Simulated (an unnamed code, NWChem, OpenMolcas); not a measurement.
# What PBE and CCSD(T) cost for CH6NPSi

CH6NPSi has 10 atoms, and is taken here with a charge of +1 and with spin multiplicity 2. A run at the CCSD(T)/def2-SVP level (94 basis functions) finished in 80 s in the unnamed code, on 1 thread of an Arm Neoverse V2.

Neighbour distances include: Si–P 2.26 Å, P–N 1.74 Å, Si–C 1.90 Å, C–N 1.47 Å. Single points, run with the unnamed code. Settings: def2-SVP (94 functions); unrestricted. Each one ran with 1 thread of an Arm Neoverse V2.

| Method | Energy (hartree) | Correlation energy (hartree) | Wall time | Notes |
| --- | --- | --- | --- | --- |
| PBE | −726.26959 | – | 13 s |  |
| revPBE | −726.54927 | – | 13 s |  |
| r²SCAN | −726.58825 | – | 27 s |  |
| HF | −724.88780 | – | 9.0 s |  |
| B3LYP | −726.73274 | – | 18 s |  |
| PBE0 | −726.33303 | – | 19 s |  |
| ωB97M-V | −726.59754 | – | 3.1 min |  |
| B2PLYP | −726.32146 | – | 21 s | 12 frozen orbitals |
| MP2 | −725.36801 | −0.48022 | 8.1 s | 12 frozen orbitals |
| RPA@PBE | −725.72005 | −0.89110 | 24 s | 12 frozen orbitals |
| CCSD(T) | −725.45438 | −0.56659 | 80 s | 12 frozen orbitals |

No ratio to PBE is drawn for the higher levels, because of different settings or searches for a lower state. MP2 gives 85 % of the correlation energy of CCSD(T). The T1 diagnostic reaches 0.064, so coupled cluster is less dependable here than usual.

The geometry is the same as above. Single points, run with OpenMolcas 26.06. Settings: def2-SVP (94 functions). Each one ran with 1 thread of an AMD EPYC 9R45 (Zen 5).

| Method | Energy (hartree) | Notes |
| --- | --- | --- |
| PBE | −726.26959 | unrestricted |
| r²SCAN | −726.58826 | unrestricted |
| HF | −724.87477 | unrestricted |
| PBE0 | −726.33303 | unrestricted |
| CCSD(T) | −725.45555 | 12 frozen orbitals; restricted open-shell |

The geometry is the same as above. Single points, computed with NWChem 7.3.0. Settings: def2-SVP (94 functions); unrestricted. Hardware for each run: 1 thread of an Intel Xeon 6975P-C (Granite Rapids).

| Method | Energy (hartree) | Correlation energy (hartree) | Notes |
| --- | --- | --- | --- |
| PBE | −726.26959 | – |  |
| HF | −724.87477 | – |  |
| B3LYP | −726.73274 | – |  |
| MP2 | −725.37403 | −0.49925 | 12 frozen orbitals |

On like hardware and at like settings, B3LYP took about as long as PBE. No ratio to PBE is drawn for MP2, since the runs differ in settings.

The CCSD(T) (unnamed code) run was launched with `dft run run.yaml --threads 1 --pin off --max-ram 3480MiB --events-out events.jsonl --progress --plain --runs-dir runs`.

Each time is the wall time of a single run on a shared host, where other jobs can slow it. The unnamed code was a development build of December 2026, and later builds may differ in speed. Unless noted, its times include a search for a lower state from other starts. The results hold for the settings shown, and need not be converged.
